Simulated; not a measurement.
The cost of calculations on CHBGe

CHBGe has 4 atoms, and is taken here as neutral and with spin multiplicity 3, which need not be its ground state. A run at the CCSDT(Q)/cc-pVDZ level (60 basis functions) needed 2.1 min, on 1 thread of an Arm Neoverse V1. Every run below took under five minutes.

Neighbour distances: Ge–C 1.70 Å, B–C 1.48 Å, Ge–H 1.53 Å. Single points, run with an electronic-structure code. Settings: cc-pVDZ (60 functions); unrestricted. Each one ran with 1 thread of an Arm Neoverse V1.

Method    Energy (hartree)  Correlation energy (hartree)  Wall time  Notes
LDA       −2136.45018       –                             7.5 s
PBE       −2139.85549       –                             34 s
r²SCAN    −2140.21267       –                             29 s
HF        −2138.21816       –                             6.0 s
B3LYP     −2140.30282       –                             12 s
PBE0      −2139.90909       –                             9.5 s
ωB97M-V   −2140.10741       –                             26 s
B2PLYP    −2139.76680       –                             7.5 s      16 frozen orbitals
MP2       −2138.47025       −0.25209                      8.5 s      11 frozen orbitals
RPA@PBE   −2138.63231       −0.46207                      37 s       16 frozen orbitals
CCSD(T)   −2138.51084       −0.29974                      46 s       16 frozen orbitals
CCSDT(Q)  −2138.51460       −0.30348                      2.1 min    16 frozen orbitals

No ratio to PBE is drawn for the higher levels, because of searches for a lower state. Some correlated runs don't start from the lowest Hartree–Fock determinant. ⟨S²⟩ of the unrestricted determinant reaches 2.58, against 2.00 for a pure spin state. CCSDT(Q) lies 3.76 millihartree below CCSD(T).

The CCSDT(Q) run was launched with:
    dft run in.yaml --threads 1 --pin off --events-out ev --progress --plain --max-ram 2393MiB

Times are wall-clock times, each measured once on a shared host, where other jobs can slow it. The program was a development build of December 2026, and later builds may differ in speed. Unless noted, its times include a search for a lower state from other starts. The results hold for the settings shown, and need not be converged.
